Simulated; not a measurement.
# What PBE and CCSD(T) cost for C2Ge2

C2Ge2 has 4 atoms, and is taken here with a charge of +1 and with spin multiplicity 2. A run at the CCSD(T)/def2-SVP level (92 basis functions) finished in 21 s, on 4 threads of an Arm Neoverse V1, building on an earlier run. Every run below took under five minutes.

Neighbour distances: Ge–C 1.89 Å, C–C 1.26 Å. Single points, computed with an electronic-structure code. Settings: unrestricted; no search from other starts. Hardware for each run: 4 threads of an Arm Neoverse V1.

| Method | Basis | Energy (hartree) | Correlation energy (hartree) | Wall time | Notes |
| --- | --- | --- | --- | --- | --- |
| BLYP-D4 | def2-TZVP (158 functions) | −4229.99941 | – | 11 s | started from an earlier run |
| PBE-D4 | def2-TZVP (158 functions) | −4229.15197 | – | 11 s | started from an earlier run |
| r²SCAN-D4 | def2-TZVP (158 functions) | −4229.79219 | – | 23 s | started from an earlier run |
| HF | 6-31G (72 functions) | −4225.43313 | – | 15 s |  |
| B3LYP-D4 | def2-TZVP (158 functions) | −4229.96687 | – | 18 s | started from an earlier run |
| LC-ωPBE | def2-TZVP (158 functions) | −4229.19815 | – | 40 s | started from an earlier run |
| ωB97M-V | def2-TZVP (158 functions) | −4229.61226 | – | 72 s | started from an earlier run |
| B2PLYP | def2-TZVP (158 functions) | −4229.06719 | – | 54 s | 20 frozen orbitals; started from an earlier run |
| MP2 | def2-TZVP (158 functions) | −4226.82430 | −0.67675 | 26 s | 20 frozen orbitals; started from an earlier run |
| RPA@PBE | def2-TZVP (158 functions) | −4227.15965 | −1.08143 | 20 s | 20 frozen orbitals; started from an earlier run |
| CCSD(T) | def2-SVP (92 functions) | −4226.18462 | −0.65215 | 21 s | 20 frozen orbitals; started from an earlier run |

No ratio to PBE-D4/def2-TZVP is drawn for the higher levels, because of different settings or a start from an earlier run. ⟨S²⟩ of the unrestricted determinant reaches 0.99, against 0.75 for a pure spin state.

The CCSD(T)/def2-SVP run was launched with `dft run in.yaml --threads 4 --pin off --events-out ev --progress --plain --max-ram 3916MiB`.

Times are wall-clock times, each measured once on a shared host, where other jobs can slow it. The times of the program are those of a development build of December 2026. The results hold for the settings shown, and need not be converged.
